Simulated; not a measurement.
# Timings for C2BF2O4: PBE, PBE0 and more

C2BF2O4 (SMILES O=C1O[B-](F)(F)OC1=O) has 9 atoms, and is taken here with a charge of −1 and with spin multiplicity 1. A geometry optimisation at the PBE0-D4/def2-TZVPPD level (351 basis functions) needed 2.6 min, on 4 threads of an Intel Xeon at 2.5 GHz (Skylake/Cascade Lake). Every run below took under five minutes.

Neighbour distances at the start: C–O 1.22 to 1.33 Å, B–F 1.40 Å, B–O 1.51 Å, C–C 1.56 Å. Geometry optimisations, computed with an electronic-structure code.

| Method | Basis | Energy (hartree) | Wall time | Hardware |
| --- | --- | --- | --- | --- |
| PBE-D4 | def2-SVPD (198 functions) | −600.97006 | 6.1 s | 4 threads, AMD EPYC 9R14 (Zen 4) |
| HF | 6-31G* (135 functions) | −599.06165 | 7.8 s | 4 threads, AMD EPYC 9R14 (Zen 4) |
| PBE0-D4 | def2-TZVPPD (351 functions) | −601.61909 | 2.6 min | 4 threads, Intel Xeon at 2.5 GHz (Skylake/Cascade Lake) |

No ratio to PBE-D4/def2-SVPD is drawn for PBE0-D4/def2-TZVPPD, since the runs differ in hardware and settings.

The PBE0-D4/def2-TZVPPD run was launched with `dft run input.yaml --threads 4 --pin off --max-ram 10240MiB --backend cpu --events-out ev --progress --plain --runs-dir out`.

Times are wall-clock times, each measured once on a host shared with other jobs, which makes it rough. The program was a development build of December 2026, and later builds may differ in speed. Unless noted, its times include a search for a lower state from other starts. The results hold for the settings shown, and need not be converged.
